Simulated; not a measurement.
Timings for Hf31CuO64: PBE, HSE06 and more

The system is a supercell of composition Hf31CuO64. A run at the HSE06 level (96 atoms, 1×1×1 shifted k mesh) finished in 3.6 min, on one NVIDIA GB300 GPU and 8 threads of an Arm Neoverse V2. Every run below took under five minutes.

Cell: 96 atoms, edges of 10.323, 10.425 and 10.705 Å, angles of 90°, 99.7° and 90°, 11.83 Å³ per atom. Single points with forces, run with an electronic-structure code. Settings: a 1×1×1 k mesh; spin-polarised; total moment held. Hardware for each run: one NVIDIA H100 GPU and 4 threads of an AMD EPYC 7R13 (Zen 3).

Method  Basis                         Gap (eV)  Largest force (eV/Å)  Net moment (μB)  Wall time  Notes
PBE     PAW (an earlier set), 420 eV  0.04      0.012                 3.00             5.5 s      started from an earlier run
r²SCAN  PAW (an earlier set), 500 eV  0.08      0.226                 3.00             15 s

No cost ratio is given, since the runs differ in settings.

Another structure of this composition: 96 atoms, edges of 10.457, 10.035 and 10.083 Å, angles of 90°, 11.02 Å³ per atom. Single point with forces, populations and analysis of states, computed with an electronic-structure code. Settings: plane waves to 420 eV with PAW; a 1×1×1 shifted k mesh; spin-polarised; symmetry off. HSE06 took 3.6 min on one NVIDIA GB300 GPU and 8 threads of an Arm Neoverse V2. Result: gap 1.20 eV, largest force 0.638 eV/Å, net moment 1.00 μB.

The forces show that the atoms are well away from equilibrium.

The HSE06 run was launched with:
    dft run in.yaml --threads 8 --pin off --max-ram 118750MiB --runs-dir r --events-out ev --progress --plain --backend cuda --devices 0,

Each time is the wall time of a single run on a shared host, where other jobs can slow it. Other jobs may have used the GPU too. The times of the program are those of a development build of December 2026. With spin, its times can include a search for a lower state. Gaps lie between the cell's highest filled and lowest empty level on the k mesh. Results belong to these settings; their convergence is not shown here.
